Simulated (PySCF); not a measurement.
# The cost of calculations on C4H9B

C4H9B (SMILES B1CCCC1) has 14 atoms, and is taken here as neutral and with spin multiplicity 1. An NMR calculation at the PBE0/pcSseg-2 level (306 basis functions) needed 39 s in PySCF, on 1 thread of an Arm Neoverse V1. Every run below took under a minute.

Neighbour distances: C–C 1.53 to 1.54 Å, B–C 1.57 Å, C–H 1.10 to 1.11 Å, B–H 1.21 Å. Single points, computed with PySCF 2.14.0 (with in-house routines). Settings: density fitting. Each one ran with 1 thread of an Intel Xeon Platinum 8488C (Sapphire Rapids).
- BP86 (def2-SVPD, 172 functions): 10 s; energy −182.54993 hartree, HOMO–LUMO gap 5.34 eV, dipole 0.47 D
- r²SCAN-D3(BJ) (def2-SVPD, 172 functions): 25 s; energy −182.44097 hartree, HOMO–LUMO gap 5.99 eV, dipole 0.44 D
- ωB97X-D3(BJ) (ma-def2-SVP, 135 functions; continuum solvent, dichloromethane): 3.9 s; energy −182.67878 hartree, HOMO–LUMO gap 12.06 eV, dipole 0.43 D

No ratio to BP86/def2-SVPD is drawn for r²SCAN-D3(BJ)/def2-SVPD or ωB97X-D3(BJ)/ma-def2-SVP, since the runs differ in settings.

Neighbour distances: C–C 1.53 to 1.54 Å, B–C 1.57 Å, C–H 1.10 to 1.11 Å, B–H 1.21 Å. NMR calculation with field gradients, run with PySCF 2.14.0 (with in-house routines). Settings: pcSseg-2 (306 functions); density fitting. PBE0 took 39 s on 1 thread of an Arm Neoverse V1. Result: mean C shielding 150.9 ppm, mean H shielding 29.01 ppm, HOMO–LUMO gap 7.64 eV.

Each time is the wall time of a single run on a shared host, where other jobs can slow it. Results belong to these settings; their convergence is not shown here.
